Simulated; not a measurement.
# How long does r²SCAN take for C4H5NO3S?

C4H5NO3S (SMILES CS(=O)(=O)c1cnco1) has 14 atoms, and is taken here as neutral and with spin multiplicity 1. A run at the r²SCAN-D4/def2-SVP level (155 basis functions) needed 2.2 s, on 4 threads of an Intel Xeon Platinum 8259CL (Cascade Lake). Every run below took under ten seconds.

Neighbour distances include: S–O 1.43 Å, C–S 1.79 to 1.81 Å, C–O 1.34 to 1.35 Å, C–N 1.29 to 1.36 Å. Single points, computed with an electronic-structure code. Each one ran with 4 threads of an Intel Xeon Platinum 8259CL (Cascade Lake).

| Method | Basis | Energy (hartree) | Wall time | Notes |
| --- | --- | --- | --- | --- |
| r²SCAN-D4 | def2-SVP (155 functions) | −833.24817 | 2.2 s | no search from other starts |
| HF | STO-3G (54 functions) | −820.53993 | 0.36 s |  |

No cost ratio is given, since the runs differ in settings.

The r²SCAN-D4/def2-SVP run was launched with `dft run input.yaml --threads 4 --pin off --max-ram 7830MiB --events-out events.jsonl --progress --plain --runs-dir runs`.

Times are wall-clock times, each measured once on a shared host, where other jobs can slow it. The times of the program are those of a development build of December 2026. Unless noted, its times include a search for a lower state from other starts. Results belong to these settings; their convergence is not shown here.
